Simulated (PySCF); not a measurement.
# How long does PBE0 take for C2H11NPSi?

C2H11NPSi (SMILES CN(C)[SiH2][PH3+]) has 16 atoms, and is taken here with a charge of +1 and with spin multiplicity 1. An NMR calculation at the PBE0/pcSseg-1 level (154 basis functions) finished in 22 s in PySCF, on 1 thread of an Intel Xeon Platinum 8488C (Sapphire Rapids).

Neighbour distances include: Si–P 2.38 Å, Si–N 1.70 Å, C–N 1.45 to 1.46 Å, P–H 1.38 Å. NMR calculations, run with PySCF 2.14.0 (with in-house routines). Settings: density fitting.
- KT3 (pcSseg-1, 154 functions; also field gradients and a triplet excitation): 20 s on 1 thread of an Arm Neoverse V1; mean C shielding 141.5 ppm, mean H shielding 27.87 ppm, HOMO–LUMO gap 3.48 eV
- BHandHLYP (pcSseg-0, 75 functions; continuum solvent, dichloromethane): 6.1 s on 1 thread of an Arm Neoverse V1; mean C shielding 152.2 ppm, mean H shielding 29.80 ppm, HOMO–LUMO gap 8.07 eV
- PBE0 (pcSseg-1, 154 functions; also field gradients and fields on a grid): 22 s on 1 thread of an Intel Xeon Platinum 8488C (Sapphire Rapids); mean C shielding 144.6 ppm, mean H shielding 27.85 ppm, HOMO–LUMO gap 5.54 eV

No ratio to KT3/pcSseg-1 is drawn for BHandHLYP/pcSseg-0 or PBE0/pcSseg-1, since the runs differ in hardware or settings.

Times are wall-clock times, each measured once on a shared host, where other jobs can slow it. The results hold for the settings shown, and need not be converged.
